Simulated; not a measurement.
# CsRb2AsBr6 at 2 levels of theory: results, times and hardware

The system is a crystal of composition CsRb2AsBr6. A run at the r²SCAN level (10 atoms, 4×4×4 k mesh) took 70 s, on 2 threads of an Arm Neoverse N1. Every run below took under five minutes.

Cell: 10 atoms, space group Fm-3m, edges of 8.543 Å, angles of 60°, 44.09 Å³ per atom. Single points with forces, stress, Bader charges and fields on a grid, run with an electronic-structure code. Settings: plane waves to 500 eV with PAW; a 4×4×4 k mesh; no spin polarisation. Each one ran with 2 threads of an Arm Neoverse N1.
- PBE: 57 s; gap 2.93 eV, pressure 0.0 GPa, largest force 0.000 eV/Å
- r²SCAN: 70 s; gap 3.20 eV, pressure −0.5 GPa, largest force 0.080 eV/Å

No cost ratio is given, since the runs differ in settings. From PBE to r²SCAN the gap goes from 2.93 to 3.20 eV.

The r²SCAN run was launched with `dft run input.yaml --threads 2 --pin off --max-ram 4096MiB --backend cpu --events-out ev --progress --plain --runs-dir out`.

Each time is the wall time of a single run on a host shared with other jobs, which makes it rough. The times of the program are those of a development build of December 2026. Gaps are read on the k mesh, which can miss the band edges. Results belong to these settings; their convergence is not shown here.
